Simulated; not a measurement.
# How long does HSE06 take for NaCd35S36?

The system is a supercell of composition NaCd35S36 with a charge of −1 per cell. A run at the HSE06 level (72 atoms, 1×1×1 shifted k mesh) took 27 s, on one NVIDIA H100 GPU and 4 threads of an AMD EPYC 7R13 (Zen 3), building on an earlier run. Every run below took under a minute.

Cell: 72 atoms, edges of 12.492, 12.492 and 13.535 Å, angles of 90°, 90° and 120°, 25.40 Å³ per atom. Single points with forces, run with an electronic-structure code. Settings: a 1×1×1 shifted k mesh; no spin polarisation. Hardware for each run: one NVIDIA H100 GPU and 4 threads of an AMD EPYC 7R13 (Zen 3).
- PBE (plane waves to 420 eV with PAW (an earlier set); started from an earlier run): 2.4 s; gap 2.43 eV, largest force 0.009 eV/Å
- r²SCAN (plane waves to 500 eV with PAW (an earlier set)): 4.4 s; gap 2.84 eV, largest force 0.056 eV/Å
- HSE06 (plane waves to 420 eV with PAW (an earlier set); started from an earlier run; also populations and analysis of states): 27 s; gap 3.46 eV, largest force 0.087 eV/Å

No ratio to PBE is drawn for r²SCAN or HSE06, since the runs differ in settings. From PBE to HSE06 the gap goes from 2.43 to 3.46 eV.

Times are wall-clock times, each measured once on a host shared with other jobs, which makes it rough. Other jobs may have used the GPU too. The times of the program are those of a development build of December 2026. Gaps lie between the cell's highest filled and lowest empty level on the k mesh. Results belong to these settings; their convergence is not shown here.
